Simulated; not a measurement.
# Be2RuS4 at 2 levels of theory: results, times and hardware

The system is a crystal of composition Be2RuS4. A run at the r²SCAN level (7 atoms, 6×6×10 k mesh) finished in 50 s, on 1 thread of an AMD EPYC 9R45 (Zen 5). Every run below took under five minutes.

Cell: 7 atoms, space group Cmmm, edges of 5.857, 5.857 and 3.259 Å, angles of 90°, 90° and 110.7°, 14.94 Å³ per atom. Single points with forces, stress and populations, run with an electronic-structure code. Settings: a 6×6×10 k mesh; spin-polarised. Each one ran with 1 thread of an AMD EPYC 9R45 (Zen 5).
- PBE (plane waves to 420 eV with PAW; also bands on a path, DOS, Bader charges and fields on a grid): 94 s; no gap, pressure 0.0 GPa, largest force 0.001 eV/Å, net moment 1.14 μB
- r²SCAN (plane waves to 500 eV with PAW): 50 s; no gap, pressure 0.4 GPa, largest force 0.134 eV/Å, net moment 1.96 μB

No cost ratio is given, since the runs differ in settings.

The r²SCAN run was launched with `dft run input.yaml --threads 1 --pin off --max-ram 2560MiB --backend cpu --events-out ev --progress --plain --runs-dir out`.

Each time is the wall time of a single run on a shared host, where other jobs can slow it. The program was a development build of December 2026, and later builds may differ in speed. With spin, its times can include a search for a lower state. Some runs may not have reached the lowest state. Results belong to these settings; their convergence is not shown here.
